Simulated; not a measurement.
How long does PBE0 take for CaAuSi?

The system is a crystal of composition CaAuSi. A run at the PBE0-D4 level (3 atoms, 6×6×4 k mesh) finished in 16 s, on 4 threads of an Arm Neoverse V2.

Starting cell: 3 atoms, space group P-6m2, edges of 4.321, 4.321 and 3.954 Å, angles of 90°, 90° and 120°, 21.31 Å³ per atom. Relaxations at fixed volume, computed with an electronic-structure code. Settings: a 6×6×6 k mesh; no spin polarisation. Each one ran with 4 threads of an Arm Neoverse V1.

Method         Basis        Gap (eV)  Wall time
BLYP-D3(BJ)    PAW, 420 eV  none      4.2 s
PBEsol-D3(BJ)  PAW, 420 eV  none      3.9 s
r²SCAN-D4      PAW, 500 eV  none      9.0 s

No ratio to BLYP-D3(BJ) is drawn for r²SCAN-D4, since the runs differ in settings.

The cell is the same as at the start above. Single points with forces, stress and populations, computed with an electronic-structure code. Settings: plane waves to 420 eV with PAW; a 6×6×4 k mesh; no spin polarisation. Each run used 4 threads of an Arm Neoverse V2.

Method   Gap (eV)  Pressure (GPa)  Wall time  Notes
PBE      none      1.4             0.98 s     also fields on a grid
PBE0-D4  none      −1.9            16 s       also DOS

No cost ratio is given, since the runs differ in settings.

The PBE0-D4 run was launched with:
    dft run input.yaml --threads 4 --pin off --max-ram 8192MiB --backend cpu --events-out ev --progress --plain --runs-dir out

Each time is the wall time of a single run on a host shared with other jobs, which makes it rough. The times of the program are those of a development build of December 2026. Results belong to these settings; their convergence is not shown here.
